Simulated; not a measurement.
# How long does B3LYP take for Eu2PBr?

The system is a crystal of composition Eu2PBr. A run at the B3LYP level (4 atoms, 4×4×4 k mesh) took 2.2 min, on 4 threads of an Arm Neoverse V1, building on an earlier run. Every run below took under ten minutes.

Starting cell: 4 atoms, space group R-3m, edges of 7.752 Å, angles of 33°, 30.69 Å³ per atom. Relaxations of cell and atoms, run with an electronic-structure code. Further output: populations. Settings: spin-polarised.

| Method | Basis | k mesh | Relaxed volume (Å³/atom) | Gap (eV) | Net moment (μB) | Wall time | Hardware |
| --- | --- | --- | --- | --- | --- | --- | --- |
| PBE | PAW, 420 eV | 10×10×10 | 29.06 | none | 14.00 | 4.8 min | 2 threads, Arm Neoverse V2 |
| PBEsol | PAW, 420 eV | 9×9×9 | 26.80 | none | 13.94 | 74 s | 8 threads, Arm Neoverse V1 |
| r²SCAN | PAW, 500 eV | 9×9×9 | 29.13 | none | 14.00 | 2.0 min | 8 threads, Arm Neoverse V2 |

No ratio to PBE is drawn for r²SCAN, since the runs differ in hardware and settings.

Another cell: 4 atoms, space group R-3m, edges of 7.786 Å, angles of 32.6°, 30.39 Å³ per atom. Single points with forces, stress and populations, computed with an electronic-structure code. Settings: plane waves to 420 eV with PAW; a 4×4×4 k mesh; spin-polarised; started from an earlier run. Each run used 4 threads of an Arm Neoverse V1.

| Method | Gap (eV) | Pressure (GPa) | Largest force (eV/Å) | Wall time | Notes |
| --- | --- | --- | --- | --- | --- |
| PBE+U | 1.13 | 0.8 | 0.030 | 4.4 s | U = 6 eV on Eu; also fields on a grid |
| B3LYP | 1.73 | 2.2 | 0.011 | 2.2 min | also DOS |

No ratio is drawn from the two times, since the runs differ in settings. From PBE+U to B3LYP the gap goes from 1.13 to 1.73 eV.

The B3LYP run was launched with `dft run input.yaml --threads 4 --pin off --max-ram 6144MiB --backend cpu --events-out ev --progress --plain --runs-dir out`.

Times are wall-clock times, each measured once on a host shared with other jobs, which makes it rough. The times of the program are those of a development build of December 2026. With spin, its times can include a search for a lower state. Gaps are read on the k mesh, which can miss the band edges. Some runs may not have reached the lowest state. The results hold for the settings shown, and need not be converged.
